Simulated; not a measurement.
The cost of calculations on C2H3F2Sn

C2H3F2Sn has 8 atoms, and is taken here with a charge of +1 and with spin multiplicity 1. A run at the r²SCAN-D4/def2-SVP level (97 basis functions) finished in 4.2 s, on 1 thread of an Intel Xeon at 2.5 GHz (Skylake/Cascade Lake).

Neighbour distances: Sn–F 2.04 Å, C–F 1.41 Å, C–C 1.31 Å, C–H 1.08 to 1.09 Å. No bond of normal length joins C2H3F and SnF, which come within 2.51 Å. Single points, computed with an electronic-structure code. Each run used 1 thread of an Intel Xeon at 2.5 GHz (Skylake/Cascade Lake).

Method     Basis                    Energy (hartree)  HOMO–LUMO gap (eV)  Wall time  Notes
r²SCAN-D4  def2-SVP (97 functions)  −491.46476        2.14                4.2 s      no search from other starts; core potential
HF         STO-3G (50 functions)    −6235.69296       –                   2.0 s

No ratio is drawn from the two times, since the runs differ in settings.

The r²SCAN-D4/def2-SVP run was launched with:
    dft run input.yaml --threads 1 --pin off --max-ram 2610MiB --events-out events.jsonl --progress --plain --runs-dir runs

Times are wall-clock times, each measured once on a shared host, where other jobs can slow it. The program was a development build of December 2026, and later builds may differ in speed. Unless noted, its times include a search for a lower state from other starts. Results belong to these settings; their convergence is not shown here.
